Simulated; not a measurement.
# SnPH4Cl3: results and run times by method

SnPH4Cl3 has 9 atoms, and is taken here as neutral and with spin multiplicity 1. A geometry optimisation at the PBE0-D4/def2-SVP level (118 basis functions) finished in 40 s, on 4 threads of an Intel Xeon Platinum 8259CL (Cascade Lake). Every run below took under a minute.

Neighbour distances at the start: Sn–Cl 2.33 Å, Sn–H 1.72 Å, P–H 1.42 to 1.43 Å. No bond of normal length joins SnHCl3 and PH3, which come within 1.87 Å. Geometry optimisation, computed with an electronic-structure code. Settings: def2-SVP (118 functions); core potential. PBE0-D4 took 40 s on 4 threads of an Intel Xeon Platinum 8259CL (Cascade Lake). Result: energy −1937.64564 hartree, dipole 2.50 D.

Neighbour distances at the start: Sn–Cl 2.35 to 2.40 Å, Sn–H 1.72 Å, P–H 1.43 to 1.45 Å. No bond of normal length joins SnHCl3 and PH3, which come within 2.57 Å. Geometry optimisation, computed with an electronic-structure code. Settings: def2-SVP (118 functions); core potential. PBE-D4 took 17 s on 4 threads of an Arm Neoverse V1. Result: energy −1937.48741 hartree, dipole 2.69 D.

The PBE0-D4 run was launched with `dft run input.yaml --threads 4 --pin off --max-ram 5120MiB --backend cpu --events-out ev --progress --plain --runs-dir out`.

Times are wall-clock times, each measured once on a host shared with other jobs, which makes it rough. The program was a development build of December 2026, and later builds may differ in speed. Unless noted, its times include a search for a lower state from other starts. The results hold for the settings shown, and need not be converged.
